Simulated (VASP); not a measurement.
# PrPb2 at 2 levels of theory: results, times and hardware

The system is a periodic cell of composition PrPb2. A run at the r²SCAN level (3 atoms, 2×2×2 shifted k mesh) took 16 min in VASP, with 1 MPI rank on an AMD EPYC 7R13 (Zen 3).

Cell: 3 atoms, space group P1, edges of 5.496, 5.203 and 5.263 Å, angles of 60.8°, 62.4° and 61.4°, 36.69 Å³ per atom. Single points with forces, stress and populations, computed with VASP 6.6.1. Settings: a 2×2×2 shifted k mesh; spin-polarised.

| Method | Basis | Gap (eV) | Pressure (GPa) | Largest force (eV/Å) | Net moment (μB) | Wall time | Hardware | Notes |
| --- | --- | --- | --- | --- | --- | --- | --- | --- |
| PBE | PAW (Pb_d, Pr), 600 eV | none | 1.9 | 2.429 | 2.66 | 6.6 min | 1 MPI rank, Intel Xeon Platinum 8259CL (Cascade Lake) |  |
| r²SCAN | PAW (Pb_d, Pr), 800 eV | – | 1.7 | 2.495 | 2.80 | 16 min | 1 MPI rank, AMD EPYC 7R13 (Zen 3) | also fields on a grid |

No ratio is drawn from the two times, since the runs differ in hardware and settings. The forces show that the atoms are well away from equilibrium. The time of r²SCAN includes a first step with PBE, which took 3.6 min. A busy host probably lengthened the run of r²SCAN.

Each step of the r²SCAN run was launched with `mpirun -np 1 vasp_std > vasp.out`.

Times are wall-clock times, each measured once on a host shared with other jobs, which makes it rough. The 2×2×2 mesh is coarse, and a denser one would cost more. Some runs may not have reached the lowest state. The results hold for the settings shown, and need not be converged.
